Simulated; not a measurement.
# Timings for GeSiNH2F3: r²SCAN, CCSD(T) and more

GeSiNH2F3 (SMILES [F][Ge-]=[NH+][SiH](F)F) has 8 atoms, and is taken here as neutral and with spin multiplicity 1. A run at the CCSD(T)/def2-SVP level (116 basis functions) finished in 13 s, on 2 threads of an Intel Xeon 6975P-C (Granite Rapids). Every run below took under a minute.

Neighbour distances include: Ge–F 1.77 Å, Ge–N 1.87 Å, Si–F 1.60 to 1.61 Å, Si–N 1.71 Å. Single points, computed with an electronic-structure code. Hardware for each run: 2 threads of an Intel Xeon 6975P-C (Granite Rapids).

| Method | Basis | Energy (hartree) | Correlation energy (hartree) | HOMO–LUMO gap (eV) | Dipole (D) | Wall time | Notes |
| --- | --- | --- | --- | --- | --- | --- | --- |
| PBE0 | def2-SVPD (167 functions) | −2720.86645 | – | 6.02 | 1.14 | 4.5 s | also forces |
| MP2 | def2-TZVPP (242 functions) | −2719.94416 | −1.29903 | – | – | 5.7 s | 18 frozen orbitals |
| CCSD(T) | def2-SVP (116 functions) | −2718.86641 | −1.05921 | – | – | 13 s | 18 frozen orbitals |

No ratio to PBE0/def2-SVPD is drawn for MP2/def2-TZVPP or CCSD(T)/def2-SVP, since the runs differ in settings.

Another geometry was used too. Neighbour distances include: Ge–F 1.82 Å, Ge–N 1.84 Å, Si–F 1.60 Å, Si–N 1.72 Å. Single point, computed with an electronic-structure code. Settings: def2-SVP (116 functions); no search from other starts. r²SCAN-D4 took 1.4 s on 2 threads of an Intel Xeon 6975P-C (Granite Rapids). Result: energy −2721.37442 hartree, HOMO–LUMO gap 4.37 eV.

The CCSD(T)/def2-SVP run was launched with `dft run input.yaml --threads 2 --pin off --max-ram 4350MiB --events-out events.jsonl --progress --plain --runs-dir runs`.

Each time is the wall time of a single run on a host shared with other jobs, which makes it rough. The times of the program are those of a development build of December 2026. Unless noted, its times include a search for a lower state from other starts. The results hold for the settings shown, and need not be converged.
